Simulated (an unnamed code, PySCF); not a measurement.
# The cost of calculations on B2H4

B2H4 has 6 atoms, and is taken here as neutral and with spin multiplicity 3, which need not be its ground state. A run at the CCSD(T)/ma-def2-TZVP level (94 basis functions) needed 50 s in PySCF, on 1 thread of an Arm Neoverse V2.

Neighbour distances: B–B 1.66 Å, B–H 1.24 Å. Single points, computed with PySCF 2.14.0 (with in-house routines). Settings: ma-def2-TZVP (94 functions); unrestricted. Each run used 1 thread of an Arm Neoverse V2.

| Method | Energy (hartree) | Correlation energy (hartree) | Wall time | Notes |
| --- | --- | --- | --- | --- |
| HF | −51.53753 | – | 0.41 s | density fitting |
| PBE0-D3(BJ) | −51.83094 | – | 2.0 s | density fitting |
| MP2 | −51.72222 | −0.18468 | 1.6 s | 2 frozen orbitals |
| CCSD(T) | −51.76851 | −0.23097 | 50 s | 2 frozen orbitals |

No ratio to HF is drawn for PBE0-D3(BJ), MP2 or CCSD(T), because of different settings or a very short run. MP2 gives 80 % of the correlation energy of CCSD(T).

Another geometry was used too. Neighbour distances: B–B 1.65 Å, B–H 1.23 Å. Single points, run with the unnamed code. Settings: def2-TZVPD (110 functions); unrestricted; no search from other starts. Hardware for each run: 4 threads of an Arm Neoverse V1.

| Method | Energy (hartree) | Notes |
| --- | --- | --- |
| PBE-D4 | −51.83740 | started from an earlier run |
| r²SCAN-D4 | −51.89472 | started from an earlier run |
| PBE0-D4 | −51.85179 |  |

No ratio to PBE-D4 is drawn for r²SCAN-D4 or PBE0-D4, because of different settings or a start from an earlier run.

The PBE0-D4/def2-TZVPD run was launched with `dft run in.yaml --threads 4 --pin off --events-out ev --progress --plain --max-ram 3916MiB`.

Times are wall-clock times, each measured once on a host shared with other jobs, which makes it rough. The unnamed code was a development build of December 2026. The results hold for the settings shown, and need not be converged.
